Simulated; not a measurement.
TiWN2 at 2 levels of theory: results, times and hardware

The system is a crystal of composition TiWN2. A run at the r²SCAN level (4 atoms, 18×18×8 k mesh) took 68 s, on 1 thread of an Intel Xeon 6975P-C (Granite Rapids).

Cell: 4 atoms, space group P-6m2, edges of 2.869, 2.869 and 5.623 Å, angles of 90°, 90° and 120°, 10.02 Å³ per atom. Single points with forces, stress, bands on a path, DOS, Bader charges, populations and fields on a grid, run with an electronic-structure code. Settings: an 18×18×8 k mesh; no spin polarisation.

Method  Basis        Gap (eV)  Pressure (GPa)  Largest force (eV/Å)  Wall time  Hardware
PBE     PAW, 420 eV  none      0.0             0.000                 79 s       1 thread, Intel Xeon at 2.7 GHz
r²SCAN  PAW, 500 eV  none      −4.6            0.214                 68 s       1 thread, Intel Xeon 6975P-C (Granite Rapids)

No ratio is drawn from the two times, since the runs differ in hardware and settings.

The r²SCAN run was launched with:
    dft run input.yaml --threads 1 --pin off --max-ram 2560MiB --backend cpu --events-out ev --progress --plain --runs-dir out

Each time is the wall time of a single run on a shared host, where other jobs can slow it. The times of the program are those of a development build of December 2026. The results hold for the settings shown, and need not be converged.
